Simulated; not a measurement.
# The cost of calculations on C3H8CdO2

C3H8CdO2 has 14 atoms, and is taken here with a charge of +1 and with spin multiplicity 2. A run at the CCSD(T)/def2-TZVPP level (323 basis functions) took 2.2 min, on one NVIDIA H100 GPU and 2 threads of an AMD EPYC 7R13 (Zen 3). Every run below took under five minutes.

Neighbour distances include: Cd–O 1.96 Å, C–O 1.40 Å, C–C 1.52 Å, O–H 0.96 Å. Single points, run with an electronic-structure code. Settings: unrestricted; core potential. Each one ran with one NVIDIA H100 GPU and 2 threads of an AMD EPYC 7R13 (Zen 3).

| Method | Basis | Energy (hartree) | Correlation energy (hartree) | Wall time | Notes |
| --- | --- | --- | --- | --- | --- |
| PBE-D4 | def2-TZVPP (323 functions) | −436.83096 | – | 6.5 s |  |
| r²SCAN-D4 | def2-TZVPP (323 functions) | −437.05231 | – | 8.5 s |  |
| B3LYP-D4 | def2-TZVPP (323 functions) | −437.20682 | – | 6.0 s |  |
| PBE0-D4 | def2-TZVPP (323 functions) | −436.82199 | – | 5.5 s |  |
| ωB97M-V | def2-TZVPP (323 functions) | −436.94799 | – | 8.5 s |  |
| B2PLYP | def2-TZVPP (323 functions) | −436.83230 | – | 8.0 s | 5 frozen orbitals |
| MP2 | def2-QZVPP (613 functions) | −436.49760 | −1.80991 | 23 s | 5 frozen orbitals |
| CCSD(T) | def2-TZVPP (323 functions) | −436.40638 | −1.73635 | 2.2 min | 5 frozen orbitals |

No ratio to PBE-D4/def2-TZVPP is drawn for the higher levels, because of different settings or searches for a lower state.

The CCSD(T)/def2-TZVPP run was launched with `dft run in.yaml --threads 2 --pin off --events-out ev --progress --plain --max-ram 20480MiB --backend cuda --devices 0, --max-vram 18GiB`.

Each time is the wall time of a single run on a host shared with other jobs, which makes it rough. Other jobs may have used the GPU too. The program was a development build of December 2026, and later builds may differ in speed. Unless noted, its times include a search for a lower state from other starts. The results hold for the settings shown, and need not be converged.
